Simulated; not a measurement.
# The cost of calculations on HfSi48C47

The system is a supercell of composition HfSi48C47 with a charge of +1 per cell. A run at the HSE06 level (96 atoms, 1×1×1 shifted k mesh) needed 12 min, on 7 threads of an Arm Neoverse V2.

Starting cell: 96 atoms, edges of 9.234, 10.663 and 10.076 Å, angles of 90°, 10.33 Å³ per atom. Relaxation of the atoms, computed with an electronic-structure code. Further output: populations. Settings: plane waves to 420 eV with PAW; a 1×1×1 shifted k mesh; spin-polarised; symmetry off. PBEsol took 6.0 min on 7 threads of an Arm Neoverse V2. Result: gap 0.38 eV, net moment 1.00 μB.

Cell: 96 atoms, edges of 9.234, 10.663 and 10.076 Å, angles of 90°, 10.33 Å³ per atom. Its atoms' positions may differ from those above. Single point with forces, populations and analysis of states, computed with an electronic-structure code. Settings: plane waves to 420 eV with PAW; a 1×1×1 shifted k mesh; spin-polarised; symmetry off. HSE06 took 12 min on 7 threads of an Arm Neoverse V2. Result: largest force 0.419 eV/Å.

At one k point in this cell, the results of HSE06 may be off.

The HSE06 run was launched with `dft run in.yaml --threads 7 --pin off --max-ram 26600MiB --runs-dir r --events-out ev --progress --plain`.

Each time is the wall time of a single run on a host shared with other jobs, which makes it rough. The program was a development build of December 2026, and later builds may differ in speed. With spin, its times can include a search for a lower state. Gaps lie between the cell's highest filled and lowest empty level on the k mesh. Results belong to these settings; their convergence is not shown here.
